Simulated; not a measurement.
# The cost of calculations on HS2O

HS2O has 4 atoms, and is taken here with a charge of −1 and with spin multiplicity 1. A run at the CCSD(T)/def2-TZVPPD level (159 basis functions) took 21 s, on 2 threads of an Arm Neoverse V1. Every run below took under a minute.

Neighbour distances: S–O 1.63 to 1.75 Å, S–H 1.36 Å. Single points, run with an electronic-structure code. Settings: def2-TZVPPD (159 functions). Each run used 2 threads of an Arm Neoverse V1.
- PBE-D4: 1.4 s; energy −871.84952 hartree
- r²SCAN-D4: 3.3 s; energy −872.16373 hartree
- B3LYP-D4: 2.4 s; energy −872.30088 hartree
- PBE0-D4: 2.0 s; energy −871.89980 hartree, HOMO–LUMO gap 3.49 eV
- ωB97M-V: 7.0 s; energy −872.19637 hartree
- CCSD(T) (11 frozen orbitals): 21 s; energy −871.18499 hartree, correlation energy −0.66086 hartree

At the same numerical settings on the same kind of machine, r²SCAN-D4 took about 2.4 times as long as PBE-D4, ωB97M-V about 5.0 times and CCSD(T) about 15 times.

The CCSD(T) run was launched with `dft run in.yaml --threads 2 --pin off --events-out ev --progress --plain --max-ram 4352MiB`.

Each time is the wall time of a single run on a host shared with other jobs, which makes it rough. The program was a development build of December 2026, and later builds may differ in speed. Unless noted, its times include a search for a lower state from other starts. Results belong to these settings; their convergence is not shown here.
